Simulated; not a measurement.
# How long does CCSD(T) take for C3H7B2Cl?

C3H7B2Cl (SMILES CB1CB1CCl) has 13 atoms, and is taken here as neutral and with spin multiplicity 1. A run at the CCSD(T)/def2-TZVPP level (295 basis functions) took 16 min, on 4 threads of an Arm Neoverse V1.

Neighbour distances: C–Cl 1.80 Å, B–C 1.47 to 1.63 Å, B–B 1.54 Å, C–H 1.09 to 1.13 Å. Single points, computed with an electronic-structure code. Each run used 4 threads of an Arm Neoverse V1.

| Method | Basis | Energy (hartree) | Correlation energy (hartree) | HOMO–LUMO gap (eV) | Dipole (D) | Wall time | Notes |
| --- | --- | --- | --- | --- | --- | --- | --- |
| PBE-D4 | def2-TZVPP (295 functions) | −628.02119 | – | 4.44 | 3.93 | 4.8 s | also forces |
| r²SCAN-D4 | def2-TZVPP (295 functions) | −628.31208 | – | 4.95 | 4.02 | 7.5 s | also forces |
| B3LYP-D4 | def2-TZVPP (295 functions) | −628.49077 | – | 6.27 | 3.92 | 9.5 s | also forces |
| PBE0-D4 | def2-TZVPP (295 functions) | −628.08771 | – | 6.67 | – | 6.0 s |  |
| ωB97X-V | def2-TZVPP (295 functions) | −628.33310 | – | 11.22 | – | 13 s |  |
| B2PLYP | def2-TZVPP (295 functions) | −628.14803 | – | – | – | 13 s | 10 frozen orbitals |
| MP2 | def2-QZVPP (565 functions) | −627.53468 | −0.96843 | – | – | 51 s | 10 frozen orbitals |
| CCSD(T) | def2-TZVPP (295 functions) | −627.55006 | −1.00423 | – | – | 16 min | 10 frozen orbitals |

On like hardware and at like settings, r²SCAN-D4/def2-TZVPP took about 1.6 times as long as PBE-D4/def2-TZVPP, and B3LYP-D4/def2-TZVPP about 2.0 times. No ratio to PBE-D4/def2-TZVPP is drawn for the other higher levels, since the runs differ in settings.

The CCSD(T)/def2-TZVPP run was launched with `dft run in.yaml --threads 4 --pin off --events-out ev --progress --plain --max-ram 10444MiB`.

Times are wall-clock times, each measured once on a host shared with other jobs, which makes it rough. The times of the program are those of a development build of December 2026. Unless noted, its times include a search for a lower state from other starts. The results hold for the settings shown, and need not be converged.
